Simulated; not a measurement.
Timings for SnICl3: r²SCAN and PBE0

SnICl3 has 5 atoms, and is taken here with a charge of −1 and with spin multiplicity 2. A run at the PBE0/def2-TZVPD level (253 basis functions) finished in 23 s, on 2 threads of an Arm Neoverse V1. Every run below took under a minute.

Neighbour distances: Sn–I 2.65 Å, Sn–Cl 2.32 Å. Single point, run with an electronic-structure code. Settings: def2-TZVPD (253 functions); unrestricted; no search from other starts; core potential. PBE0 took 23 s on 2 threads of an Arm Neoverse V1. Result: energy −1892.48236 hartree.

Another geometry was used too. Neighbour distances: Sn–I 2.64 Å, Sn–Cl 2.30 Å. Single point, run with an electronic-structure code. Settings: ANO-RCC-VTZP (238 functions); unrestricted. r²SCAN-D3(BJ) took 36 s on 4 threads of an Arm Neoverse V1. Result: energy −14677.23777 hartree.

The PBE0/def2-TZVPD run was launched with:
    dft run input.yaml --threads 2 --pin off --max-ram 5220MiB --events-out events.jsonl --progress --plain --runs-dir runs

Each time is the wall time of a single run on a host shared with other jobs, which makes it rough. The program was a development build of December 2026, and later builds may differ in speed. Unless noted, its times include a search for a lower state from other starts. The results hold for the settings shown, and need not be converged.
